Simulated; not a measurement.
# How long does CCSD(T) take for CuSiHBrCl?

CuSiHBrCl (SMILES Cl[SiH]([Cu])Br) has 5 atoms, and is taken here as neutral and with spin multiplicity 1. A run at the CCSD(T)/def2-SVP level (104 basis functions) needed 11 s, on 1 thread of an AMD EPYC 9R45 (Zen 5).

Neighbour distances: Si–Br 2.27 Å, Cu–Si 2.23 Å, Si–Cl 2.10 Å, Si–H 1.49 Å. Single points, computed with an electronic-structure code. Hardware for each run: 1 thread of an AMD EPYC 9R45 (Zen 5).

| Method | Basis | Energy (hartree) | Correlation energy (hartree) | HOMO–LUMO gap (eV) | Dipole (D) | Wall time | Notes |
| --- | --- | --- | --- | --- | --- | --- | --- |
| PBE0 | def2-TZVPD (203 functions) | −4964.28759 | – | 4.43 | 4.71 | 9.3 s | also forces |
| MP2 | def2-TZVPP (210 functions) | −4961.92913 | −1.44308 | – | – | 6.3 s | 24 frozen orbitals |
| CCSD(T) | def2-SVP (104 functions) | −4960.52643 | −0.85043 | – | – | 11 s | 24 frozen orbitals |

No ratio to PBE0/def2-TZVPD is drawn for MP2/def2-TZVPP or CCSD(T)/def2-SVP, since the runs differ in settings.

Another geometry was used too. Neighbour distances: Si–Br 2.29 Å, Cu–Si 2.26 Å, Si–Cl 2.08 Å, Si–H 1.47 Å. Single point, computed with an electronic-structure code. Settings: def2-SVP (104 functions); no search from other starts. r²SCAN-D4 took 1.8 s on 1 thread of an AMD EPYC 9R45 (Zen 5). Result: energy −4964.19901 hartree, HOMO–LUMO gap 2.89 eV.

The CCSD(T)/def2-SVP run was launched with `dft run input.yaml --threads 1 --pin off --max-ram 2610MiB --events-out events.jsonl --progress --plain --runs-dir runs`.

Each time is the wall time of a single run on a shared host, where other jobs can slow it. The program was a development build of December 2026, and later builds may differ in speed. Unless noted, its times include a search for a lower state from other starts. The results hold for the settings shown, and need not be converged.
